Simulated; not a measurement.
# CH5AlOSi at 11 levels of theory: results, times and hardware

CH5AlOSi (SMILES [SiH3][Al]1[CH2][O]1) has 9 atoms, and is taken here as neutral and with spin multiplicity 1. A run at the CCSD(T)/def2-TZVPP level (216 basis functions) finished in 74 s, on 2 threads of an Arm Neoverse V1. Every run below took under five minutes.

Neighbour distances include: Al–Si 2.43 Å, Al–O 1.71 Å, Al–C 1.89 Å, C–O 1.48 Å. Single points, computed with an electronic-structure code. Each run used 2 threads of an Arm Neoverse V1.

| Method | Basis | Energy (hartree) | Correlation energy (hartree) | HOMO–LUMO gap (eV) | Dipole (D) | Wall time | Notes |
| --- | --- | --- | --- | --- | --- | --- | --- |
| LDA | def2-TZVPP (216 functions) | −645.15210 | – | 2.80 | – | 1.6 s |  |
| BLYP-D4 | def2-TZVPP (216 functions) | −648.27298 | – | 2.83 | – | 2.6 s |  |
| B97M-V | def2-TZVPP (216 functions) | −648.13469 | – | 3.08 | – | 11 s |  |
| r²SCAN-D4 | def2-TZVPP (216 functions) | −648.17587 | – | 3.20 | 2.60 | 5.5 s | also forces |
| HSE06-D4 | def2-TZVPP (216 functions) | −647.90782 | – | 3.93 | – | 3.8 s |  |
| PBE0-D4 | def2-TZVPP (216 functions) | −647.92657 | – | 4.70 | – | 3.4 s |  |
| r²SCAN0-D4 | def2-TZVPP (216 functions) | −648.14824 | – | 4.93 | – | 6.0 s |  |
| B2PLYP | def2-TZVPP (216 functions) | −647.96485 | – | – | – | 6.5 s | 12 frozen orbitals |
| MP2 | def2-QZVPP (404 functions) | −647.18770 | −0.65009 | – | – | 21 s | 12 frozen orbitals |
| RPA@PBE | def2-TZVPP (216 functions) | −647.49883 | −1.04006 | – | – | 6.5 s | 12 frozen orbitals |
| CCSD(T) | def2-TZVPP (216 functions) | −647.18706 | −0.67107 | – | – | 74 s | 12 frozen orbitals |

At the same numerical settings on the same kind of machine, B2PLYP/def2-TZVPP took about 4.1 times as long as LDA/def2-TZVPP, RPA@PBE/def2-TZVPP about 4.1 times and CCSD(T)/def2-TZVPP about 46 times. No ratio to LDA/def2-TZVPP is drawn for r²SCAN-D4/def2-TZVPP or MP2/def2-QZVPP, since the runs differ in settings.

The CCSD(T)/def2-TZVPP run was launched with `dft run in.yaml --threads 2 --pin off --events-out ev --progress --plain --max-ram 4352MiB`.

Each time is the wall time of a single run on a shared host, where other jobs can slow it. The times of the program are those of a development build of December 2026. Unless noted, its times include a search for a lower state from other starts. Results belong to these settings; their convergence is not shown here.
